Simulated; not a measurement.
# Si2NH8S at 2 levels of theory: results, times and hardware

Si2NH8S (SMILES S.[NH2+]=[SiH][SiH3]) has 12 atoms, and is taken here with a charge of +1 and with spin multiplicity 1. A run at the r²SCAN-D4/def2-SVP level (108 basis functions) finished in 1.7 s, on 2 threads of an Arm Neoverse V2. Every run below took under ten seconds.

Neighbour distances include: Si–Si 2.36 Å, Si–N 1.69 Å, S–H 1.33 Å, Si–H 1.46 to 1.47 Å. No bond of normal length joins Si2NH6 and H2S, which come within 2.72 Å. Single points, run with an electronic-structure code. Each one ran with 2 threads of an Arm Neoverse V2.
- r²SCAN-D4 (def2-SVP, 108 functions; no search from other starts): 1.7 s; energy −1036.03765 hartree
- HF (STO-3G, 40 functions): 0.14 s; energy −1022.64361 hartree

No cost ratio is given, since the runs differ in settings.

The r²SCAN-D4/def2-SVP run was launched with `dft run input.yaml --threads 2 --pin off --max-ram 4350MiB --events-out events.jsonl --progress --plain --runs-dir runs`.

Each time is the wall time of a single run on a shared host, where other jobs can slow it. The program was a development build of December 2026, and later builds may differ in speed. Unless noted, its times include a search for a lower state from other starts. The results hold for the settings shown, and need not be converged.
